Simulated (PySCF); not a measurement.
C3H7O2 at 2 levels of theory: results, times and hardware

C3H7O2 (SMILES CC[OH+]C=O) has 12 atoms, and is taken here with a charge of +1 and with spin multiplicity 1. An NMR calculation at the PBE0/pcSseg-1 level (120 basis functions) finished in 6.9 s in PySCF, on 1 thread of an Arm Neoverse V1. Every run below took under ten seconds.

Neighbour distances: C–O 1.16 to 1.52 Å, C–C 1.49 Å, O–H 0.98 Å, C–H 1.10 to 1.11 Å. NMR calculation, computed with PySCF 2.14.0 (with in-house routines). Settings: pcSseg-1 (120 functions); density fitting. PBE0 took 6.9 s on 1 thread of an Arm Neoverse V1. Result: mean C shielding 101.8 ppm, mean H shielding 26.56 ppm, HOMO–LUMO gap 8.74 eV.

The geometry is the same as above. Single point, run with PySCF 2.14.0 (with in-house routines). Settings: def2-TZVP (197 functions); density fitting. ωB97X-D3(BJ) took 8.3 s on 1 thread of an Arm Neoverse V1. Result: energy −268.86008 hartree, HOMO–LUMO gap 13.64 eV.

Each time is the wall time of a single run on a host shared with other jobs, which makes it rough. The results hold for the settings shown, and need not be converged.
